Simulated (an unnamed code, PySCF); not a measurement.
# The cost of calculations on C3H6F2Ge

C3H6F2Ge (SMILES F[CH]1C[CH](F)[GeH2]1) has 12 atoms, and is taken here as neutral and with spin multiplicity 1.

Neighbour distances include: Ge–C 2.02 Å, C–F 1.38 Å, C–C 1.53 Å, Ge–H 1.50 to 1.51 Å. Single points, run with the unnamed code. Each one ran with 4 threads of an Arm Neoverse V1.
- r²SCAN-D4 (def2-SVP, 132 functions; no search from other starts): 1.5 s; energy −2393.89793 hartree
- HF (STO-3G, 49 functions): 0.20 s; energy −2363.53511 hartree

No cost ratio is given, since the runs differ in settings.

Another geometry was used too. Neighbour distances include: Ge–C 2.01 to 2.02 Å, C–F 1.38 Å, C–C 1.53 Å, Ge–H 1.50 to 1.51 Å. TDDFT calculation with polarisability, run with PySCF 2.14.0 (with in-house routines). Settings: def2-SVPD (192 functions); density fitting; PBE0 (6 singlets and 2 triplets). Result: lowest singlet excitation 6.58 eV, HOMO–LUMO gap 7.54 eV.

The r²SCAN-D4/def2-SVP run was launched with `dft run input.yaml --threads 4 --pin off --max-ram 7830MiB --events-out events.jsonl --progress --plain --runs-dir runs`.

Each time is the wall time of a single run on a shared host, where other jobs can slow it. The unnamed code was a development build of December 2026, and later builds may differ in speed. Unless noted, its times include a search for a lower state from other starts. Results belong to these settings; their convergence is not shown here.
